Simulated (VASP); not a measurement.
# The cost of calculations on Tc3Ge

The system is a crystal of composition Tc3Ge. A run at the r²SCAN level (4 atoms, 7×7×7 k mesh) finished in 60 s in VASP, with 1 MPI rank on an Intel Xeon 6975P-C (Granite Rapids).

Cell: 4 atoms, space group Fm-3m, edges of 4.323 Å, angles of 60°, 14.28 Å³ per atom. Single points, run with VASP 6.6.1. Settings: no spin polarisation.

| Method | Basis | k mesh | Gap (eV) | Pressure (GPa) | Wall time | Hardware |
| --- | --- | --- | --- | --- | --- | --- |
| LDA | PAW (Ge_d, Tc_pv), 500 eV | 8×8×8 | none | −10.4 | 61 s | 1 MPI rank, Intel Xeon Platinum 8259CL (Cascade Lake) |
| r²SCAN | PAW (Ge_d, Tc_pv), 520 eV | 7×7×7 | none | −2.4 | 60 s | 1 MPI rank, Intel Xeon 6975P-C (Granite Rapids) |

No ratio is drawn from the two times, since the runs differ in hardware and settings. The time of r²SCAN includes a first step with PBE, which took 12 s.

Each step of the r²SCAN run was launched with `mpirun -np 1 vasp_std > vasp.out`.

Each time is the wall time of a single run on a shared host, where other jobs can slow it. The results hold for the settings shown, and need not be converged.
